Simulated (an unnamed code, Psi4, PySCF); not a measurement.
# What r²SCAN and CCSD(T) cost for C3H2N

C3H2N (SMILES C=[C+]C#N) has 6 atoms, and is taken here with a charge of +1 and with spin multiplicity 1. A run at the CCSD(T)/def2-TZVPP level (152 basis functions) needed 26 s in the unnamed code, on 1 thread of an Intel Xeon Platinum 8259CL (Cascade Lake).

Neighbour distances: C–N 1.15 Å, C–C 1.25 to 1.35 Å, C–H 1.10 Å. Single points, run with the unnamed code. Hardware for each run: 1 thread of an Intel Xeon Platinum 8259CL (Cascade Lake).

| Method | Basis | Energy (hartree) | Wall time | Notes |
| --- | --- | --- | --- | --- |
| r²SCAN-D4 | def2-SVP (66 functions) | −169.57933 | 1.1 s | no search from other starts |
| HF | STO-3G (22 functions) | −166.70060 | 0.14 s |  |

No ratio is drawn from the two times, since the runs differ in settings.

Another geometry was used too. Neighbour distances: C–N 1.17 Å, C–C 1.28 to 1.35 Å, C–H 1.11 Å. Single point, run with PySCF 2.14.0 (with in-house routines). Settings: def2-TZVP (136 functions); density fitting; PBE0-D3(BJ). Result: energy −169.66972 hartree, HOMO–LUMO gap 4.31 eV.

Another geometry was used too. Neighbour distances: C–N 1.18 Å, C–C 1.28 to 1.35 Å, C–H 1.11 Å. Single point, computed with the unnamed code. Settings: def2-TZVPP (152 functions). CCSD(T) (4 frozen orbitals) took 26 s on 1 thread of an Intel Xeon Platinum 8259CL (Cascade Lake). Result: energy −169.51628 hartree, correlation energy −0.66403 hartree.

Another geometry was used too. Neighbour distances: C–N 1.17 Å, C–C 1.29 to 1.32 Å, C–H 1.08 Å. Single points, computed with Psi4 1.11. Settings: 6-311+G** (100 functions). Hardware for each run: 1 thread of an AMD EPYC 7R43 (Zen 3).

| Method | Energy (hartree) | Correlation energy (hartree) | HOMO–LUMO gap (eV) | Notes |
| --- | --- | --- | --- | --- |
| HF | −168.82944 | – | 11.22 |  |
| MP2 | −169.36352 | −0.53408 | – | 4 frozen orbitals |

The CCSD(T)/def2-TZVPP run was launched with `dft run input.yaml --threads 1 --pin off --max-ram 2610MiB --events-out events.jsonl --progress --plain --runs-dir runs`.

Each time is the wall time of a single run on a shared host, where other jobs can slow it. The unnamed code was a development build of December 2026, and later builds may differ in speed. Unless noted, its times include a search for a lower state from other starts. Results belong to these settings; their convergence is not shown here.
